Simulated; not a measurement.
# Si23SbHO48: results and run times by method

The system is a supercell of composition Si23SbHO48. A run at the HSE06 level (73 atoms, 1×1×1 shifted k mesh) needed 44 s, on one NVIDIA H100 GPU and 2 threads of an AMD EPYC 7R13 (Zen 3). Every run below took under five minutes.

Cell: 73 atoms, edges of 9.902, 9.902 and 10.886 Å, angles of 90°, 90° and 120°, 12.66 Å³ per atom. Single point with forces, populations and analysis of states, computed with an electronic-structure code. Settings: plane waves to 420 eV with PAW; a 1×1×1 shifted k mesh; no spin polarisation; symmetry off. HSE06 took 44 s on one NVIDIA H100 GPU and 2 threads of an AMD EPYC 7R13 (Zen 3). Result: gap 6.30 eV, largest force 0.524 eV/Å.

The forces show that the atoms are well away from equilibrium. A busy host probably lengthened the run of HSE06.

Starting cell: 73 atoms, edges of 9.902, 9.902 and 10.886 Å, angles of 90°, 90° and 120°, 12.66 Å³ per atom. Its atoms' positions may differ from those above. Relaxation of the atoms, run with an electronic-structure code. Further output: populations. Settings: plane waves to 420 eV with PAW; a 1×1×1 shifted k mesh; no spin polarisation; symmetry off. PBEsol took 2.0 min on one NVIDIA H100 GPU and 2 threads of an AMD EPYC 7R13 (Zen 3). Result: gap 4.57 eV.

The HSE06 run was launched with `dft run in.yaml --threads 2 --pin off --max-ram 20900MiB --runs-dir r --events-out ev --progress --plain --backend cuda --devices 0, --max-vram 18GiB`.

Each time is the wall time of a single run on a shared host, where other jobs can slow it. Other jobs may have used the GPU too. The program was a development build of December 2026, and later builds may differ in speed. Gaps lie between the cell's highest filled and lowest empty level on the k mesh. The 1×1×1 mesh is coarse, and a denser one would cost more. The results hold for the settings shown, and need not be converged.
